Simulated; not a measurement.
# Timings for Ge3Si: PBEsol and HSE06

The system is a periodic cell of composition Ge3Si. A run at the HSE06 level (128 atoms, 1×1×1 k mesh) took 3.9 min, on one NVIDIA GB300 GPU and 8 threads of an Arm Neoverse V2.

Cell: 128 atoms, space group P1, edges of 15.854 Å, angles of 60°, 22.01 Å³ per atom. Single point with forces, populations and analysis of states, computed with an electronic-structure code. Settings: plane waves to 420 eV with PAW; a 1×1×1 k mesh; no spin polarisation. HSE06 took 3.9 min on one NVIDIA GB300 GPU and 8 threads of an Arm Neoverse V2. Result: gap 1.08 eV, largest force 0.126 eV/Å.

Starting cell: 128 atoms, space group P1, edges of 15.881 Å, angles of 60°, 22.13 Å³ per atom. Relaxation of the atoms and part of the cell, run with an electronic-structure code. Further output: populations. Settings: plane waves to 420 eV with PAW; a 1×1×1 shifted k mesh; no spin polarisation. PBEsol took 18 s on one NVIDIA GB300 GPU and 8 threads of an Arm Neoverse V2. Result: relaxed volume 22.01 Å³/atom, gap 0.82 eV.

Times are wall-clock times, each measured once on a host shared with other jobs, which makes it rough. Other jobs may have used the GPU too. The program was a development build of December 2026, and later builds may differ in speed. Gaps are read on the k mesh, which can miss the band edges. Results belong to these settings; their convergence is not shown here.
